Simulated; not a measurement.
What BLYP and CCSD(T) cost for B2H2S2F4

B2H2S2F4 (SMILES F[B-]1(F)[SH+][B-](F)(F)[SH+]1) has 10 atoms, and is taken here as neutral and with spin multiplicity 1. A run at the CCSD(T)/def2-SVP level (130 basis functions) finished in 18 s, on 4 threads of an Arm Neoverse V2.

Neighbour distances: B–S 2.02 Å, B–F 1.34 Å, S–H 1.34 Å. Single points, computed with an electronic-structure code. Each run used 4 threads of an Arm Neoverse V2.

Method     Basis                       Energy (hartree)  Correlation energy (hartree)  HOMO–LUMO gap (eV)  Wall time  Notes
BLYP-D4    def2-TZVPP (298 functions)  −1247.14045       –                             5.97                3.3 s
revPBE-D4  def2-TZVPP (298 functions)  −1246.90576       –                             6.03                3.1 s
B97M-V     def2-TZVPP (298 functions)  −1246.85492       –                             6.63                14 s
r²SCAN-D4  def2-TZVPP (298 functions)  −1246.94000       –                             6.49                8.0 s      also forces
BHLYP-D4   def2-TZVPP (298 functions)  −1247.01751       –                             10.36               6.5 s
HSE06-D4   def2-TZVPP (298 functions)  −1246.43074       –                             7.41                6.0 s
PBE0-D4    def2-TZVPP (298 functions)  −1246.46495       –                             8.19                4.2 s
PBE-QIDH   def2-TZVPP (298 functions)  −1246.23414       –                             –                   10 s       16 frozen orbitals
MP2        def2-TZVPP (298 functions)  −1245.41695       −1.56250                      –                   6.0 s      16 frozen orbitals
RPA@PBE    def2-TZVPP (298 functions)  −1246.15895       −2.40746                      –                   8.5 s      16 frozen orbitals
CCSD(T)    def2-SVP (130 functions)    −1244.27632       −1.25185                      –                   18 s       16 frozen orbitals

On like hardware and at like settings, PBE-QIDH/def2-TZVPP took about 3.1 times as long as BLYP-D4/def2-TZVPP, MP2/def2-TZVPP about 1.8 times and RPA@PBE/def2-TZVPP about 2.6 times. No ratio to BLYP-D4/def2-TZVPP is drawn for r²SCAN-D4/def2-TZVPP or CCSD(T)/def2-SVP, since the runs differ in settings.

The CCSD(T)/def2-SVP run was launched with:
    dft run in.yaml --threads 4 --pin off --events-out ev --progress --plain --max-ram 11315MiB

Times are wall-clock times, each measured once on a shared host, where other jobs can slow it. The program was a development build of December 2026, and later builds may differ in speed. Unless noted, its times include a search for a lower state from other starts. The results hold for the settings shown, and need not be converged.
